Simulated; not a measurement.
# How long does B3LYP take for C5H12O2?

C5H12O2 (SMILES COC(C)(C)OC) has 19 atoms, and is taken here as neutral and with spin multiplicity 3, which need not be its ground state. A run at the B3LYP-D4/def2-TZVP level (289 basis functions) needed 3.0 min, on 4 threads of an Intel Xeon at 2.5 GHz (Skylake/Cascade Lake). Every run below took under five minutes.

Neighbour distances: C–O 1.42 Å, C–C 1.52 Å, C–H 1.09 Å. Single point with forces, computed with an electronic-structure code. Settings: def2-TZVP (289 functions); unrestricted. B3LYP-D4 took 3.0 min on 4 threads of an Intel Xeon at 2.5 GHz (Skylake/Cascade Lake). Result: energy −348.07958 hartree, dipole 0.79 D.

Another geometry was used too. Neighbour distances: C–O 1.34 to 1.53 Å, C–C 1.46 to 1.58 Å, C–H 0.95 to 1.32 Å. The geometry need not be a minimum. Single point with forces, run with an electronic-structure code. Settings: pcseg-2 (378 functions); unrestricted. B97M-V took 31 s on one NVIDIA H100 GPU and 2 threads of an AMD EPYC 7R13 (Zen 3). Result: energy −347.92243 hartree, dipole 0.61 D.

The B3LYP-D4/def2-TZVP run was launched with `dft run input.yaml --threads 4 --pin off --max-ram 11264MiB --backend cpu --events-out ev --progress --plain --runs-dir out`.

Times are wall-clock times, each measured once on a shared host, where other jobs can slow it. Other jobs may have used the GPU too. The program was a development build of December 2026, and later builds may differ in speed. Unless noted, its times include a search for a lower state from other starts. The results hold for the settings shown, and need not be converged.
